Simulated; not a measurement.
# C2H9NSi3: results and run times by method

C2H9NSi3 (SMILES C#C[SiH]([SiH3])N[SiH3]) has 15 atoms, and is taken here as neutral and with spin multiplicity 1. A run at the CCSD(T)/def2-SVP level (141 basis functions) needed 50 s, on 2 threads of an Intel Xeon at 2.5 GHz (Skylake/Cascade Lake).

Neighbour distances include: Si–Si 2.35 Å, Si–N 1.74 Å, Si–C 1.84 Å, C–C 1.22 Å. Single points, run with an electronic-structure code. Each one ran with 2 threads of an Intel Xeon at 2.5 GHz (Skylake/Cascade Lake).

| Method | Basis | Energy (hartree) | Correlation energy (hartree) | Wall time | Notes |
| --- | --- | --- | --- | --- | --- |
| MP2 | def2-TZVPP (345 functions) | −1003.19014 | −0.88534 | 39 s | 18 frozen orbitals |
| CCSD(T) | def2-SVP (141 functions) | −1002.65487 | −0.81802 | 50 s | 18 frozen orbitals |

No cost ratio is given, since the runs differ in settings.

Another geometry was used too. Neighbour distances include: Si–Si 2.30 Å, Si–N 1.73 to 1.75 Å, Si–C 1.86 Å, C–C 1.20 Å. Single point, computed with an electronic-structure code. Settings: def2-SVP (141 functions); no search from other starts. r²SCAN-D4 took 7.5 s on 2 threads of an Intel Xeon at 2.5 GHz (Skylake/Cascade Lake). Result: energy −1004.28705 hartree, HOMO–LUMO gap 5.18 eV.

The CCSD(T)/def2-SVP run was launched with `dft run input.yaml --threads 2 --pin off --max-ram 5220MiB --events-out events.jsonl --progress --plain --runs-dir runs`.

Times are wall-clock times, each measured once on a host shared with other jobs, which makes it rough. The program was a development build of December 2026, and later builds may differ in speed. Unless noted, its times include a search for a lower state from other starts. The results hold for the settings shown, and need not be converged.
